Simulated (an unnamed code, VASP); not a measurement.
# Ba6Zr3Ti3O18 at 3 levels of theory: results, times and hardware

The system is an interface cell of composition Ba6Zr3Ti3O18. A run at the HSE06 level (30 atoms, 4×4×1 k mesh) finished in 4.4 min in the unnamed code, on 8 threads of an Intel Xeon at 2.5 GHz (Skylake/Cascade Lake).

Cell: 30 atoms, edges of 4.227, 4.227 and 24.394 Å, angles of 90°. Single points with fields on a grid, computed with the unnamed code. Settings: no spin polarisation. Each one ran with 8 threads of an Intel Xeon at 2.5 GHz (Skylake/Cascade Lake).
- r²SCAN (plane waves to 500 eV with PAW (an earlier set); 6×6×1 mesh; also forces): 52 s; gap 1.95 eV, largest force 0.114 eV/Å
- HSE06 (plane waves to 420 eV with PAW (an earlier set); 4×4×1 mesh): 4.4 min; gap 3.01 eV

No ratio is drawn from the two times, since the runs differ in settings.

The cell is the same as above. Single points with forces and stress, computed with VASP 6.6.1. Settings: a 6×6×1 k mesh; no spin polarisation.
- PBE (plane waves to 520 eV with PAW (Ba_sv, O, Ti_sv, Zr_sv)): gap 1.57 eV, largest force 0.058 eV/Å
- r²SCAN (plane waves to 580 eV with PAW (Ba_sv, O, Ti_sv, Zr_sv)): gap 1.93 eV, largest force 0.078 eV/Å

The HSE06 run was launched with `dft run input.yaml --threads 8 --pin off --max-ram 22528MiB --backend cpu --events-out ev --progress --plain --runs-dir out`.

Each time is the wall time of a single run on a shared host, where other jobs can slow it. The unnamed code was a development build of December 2026, and later builds may differ in speed. Gaps lie between the cell's highest filled and lowest empty level on the k mesh. Results belong to these settings; their convergence is not shown here.
